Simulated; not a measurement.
# The cost of calculations on La16CO24

The system is a supercell of composition La16CO24 with a charge of +1 per cell. A run at the HSE06 level (41 atoms, 1×1×1 shifted k mesh) needed 3.0 min, on 8 threads of an Intel Xeon Platinum 8488C (Sapphire Rapids), building on an earlier run. Every run below took under five minutes.

Cell: 41 atoms, edges of 7.881, 7.881 and 12.376 Å, angles of 90°, 90° and 120°, 16.24 Å³ per atom. Single points with forces, computed with an electronic-structure code. Settings: a 1×1×1 shifted k mesh; spin-polarised; total moment held. Each run used 8 threads of an Intel Xeon Platinum 8488C (Sapphire Rapids).

| Method | Basis | Gap (eV) | Largest force (eV/Å) | Net moment (μB) | Wall time | Notes |
| --- | --- | --- | --- | --- | --- | --- |
| PBE | PAW (an earlier set), 550 eV | 0.84 | 0.031 | 1.00 | 13 s |  |
| r²SCAN | PAW (an earlier set), 500 eV | 1.42 | 0.103 | 1.00 | 20 s |  |
| HSE06 | PAW (an earlier set), 420 eV | 2.18 | 0.358 | 1.00 | 3.0 min | started from an earlier run; also populations, field gradients and analysis of states |

No ratio to PBE is drawn for r²SCAN or HSE06, since the runs differ in settings.

The HSE06 run was launched with `dft run input.yaml --threads 8 --pin off --max-ram 18841MiB --backend cpu --events-out ev --progress --plain --runs-dir out`.

Each time is the wall time of a single run on a shared host, where other jobs can slow it. The times of the program are those of a development build of December 2026. With spin, its times can include a search for a lower state. Gaps lie between the cell's highest filled and lowest empty level on the k mesh. The 1×1×1 mesh is coarse, and a denser one would cost more. The results hold for the settings shown, and need not be converged.
